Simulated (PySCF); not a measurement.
# Timings for C5H7S2Tm: TPSSh and CAM-B3LYP

C5H7S2Tm has 15 atoms, and is taken here as neutral and with spin multiplicity 1. A run at the CAM-B3LYP level (174 basis functions) finished in 16 s in PySCF, on 4 threads of an Arm Neoverse V1, building on an earlier run. Every run below took under a minute.

Neighbour distances include: Tm–S 2.57 Å, Tm–C 2.60 to 2.61 Å, C–C 1.42 Å, S–H 1.35 Å. Single points with forces, run with PySCF 2.14.0. Settings: Tm lcecp-1-SVP with ECP58, C def2-SVP, H def2-SVP, S def2-SVP (174 functions); density fitting; 12 f electrons in the core, outside the multiplicity; started from an earlier run. Hardware for each run: 4 threads of an Arm Neoverse V1.

| Method | Energy (hartree) | HOMO–LUMO gap (eV) | Dipole (D) | Wall time |
| --- | --- | --- | --- | --- |
| CAM-B3LYP | −1029.57265 | 7.25 | 1.61 | 16 s |
| TPSSh | −1029.76592 | 4.29 | 1.65 | 18 s |

No ratio is drawn from the two times, because of a start from an earlier run.

The CAM-B3LYP run was launched with `OMP_NUM_THREADS=4 python run.py`.

Times are wall-clock times, each measured once on a shared host, where other jobs can slow it. Results belong to these settings; their convergence is not shown here.
